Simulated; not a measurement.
Timings for C5H7BO: r²SCAN, CCSD(T) and more

C5H7BO (SMILES C=C1C=C[BH2-][O+]=C1) has 14 atoms, and is taken here as neutral and with spin multiplicity 1. A run at the CCSD(T)/def2-SVP level (133 basis functions) took 59 s, on 2 threads of an Intel Xeon at 2.5 GHz (Skylake/Cascade Lake). Every run below took under a minute.

Neighbour distances include: C–O 1.25 Å, B–O 1.57 Å, C–C 1.36 to 1.46 Å, B–C 1.57 Å. Single points, computed with an electronic-structure code. Each one ran with 2 threads of an Intel Xeon at 2.5 GHz (Skylake/Cascade Lake).

Method   Basis                       Energy (hartree)  Correlation energy (hartree)  Wall time  Notes
MP2      def2-TZVPP (315 functions)  −294.15349        −1.13170                      32 s       7 frozen orbitals
CCSD(T)  def2-SVP (133 functions)    −293.71430        −1.02269                      59 s       7 frozen orbitals

No ratio is drawn from the two times, since the runs differ in settings.

Another geometry was used too. Neighbour distances include: C–O 1.24 Å, B–O 1.51 Å, C–C 1.34 to 1.45 Å, B–C 1.59 Å. Single point, run with an electronic-structure code. Settings: def2-SVP (133 functions); no search from other starts. r²SCAN-D4 took 4.5 s on 2 threads of an Intel Xeon at 2.5 GHz (Skylake/Cascade Lake). Result: energy −294.38330 hartree, HOMO–LUMO gap 2.09 eV.

The CCSD(T)/def2-SVP run was launched with:
    dft run input.yaml --threads 2 --pin off --max-ram 5220MiB --events-out events.jsonl --progress --plain --runs-dir runs

Each time is the wall time of a single run on a host shared with other jobs, which makes it rough. The program was a development build of December 2026, and later builds may differ in speed. Unless noted, its times include a search for a lower state from other starts. The results hold for the settings shown, and need not be converged.
